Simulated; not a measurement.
Timings for CH2ClI: HF and r²SCAN

CH2ClI (SMILES [ClH+][CH-]I) has 5 atoms, and is taken here as neutral and with spin multiplicity 1. A run at the r²SCAN-D4/def2-SVP level (68 basis functions) needed 1.5 s, on 1 thread of an Intel Xeon Platinum 8259CL (Cascade Lake). Every run below took under ten seconds.

Neighbour distances: C–I 2.17 Å, C–Cl 1.88 Å, Cl–H 1.29 Å, C–H 1.10 Å. Single points, run with an electronic-structure code. Each run used 1 thread of an Intel Xeon Platinum 8259CL (Cascade Lake).

Method     Basis                    Energy (hartree)  Wall time  Notes
r²SCAN-D4  def2-SVP (68 functions)  −796.93082        1.5 s      no search from other starts; core potential
HF         STO-3G (43 functions)    −7343.60218       0.63 s

No cost ratio is given, since the runs differ in settings.

The r²SCAN-D4/def2-SVP run was launched with:
    dft run input.yaml --threads 1 --pin off --max-ram 2610MiB --events-out events.jsonl --progress --plain --runs-dir runs

Times are wall-clock times, each measured once on a host shared with other jobs, which makes it rough. The times of the program are those of a development build of December 2026. Unless noted, its times include a search for a lower state from other starts. Results belong to these settings; their convergence is not shown here.
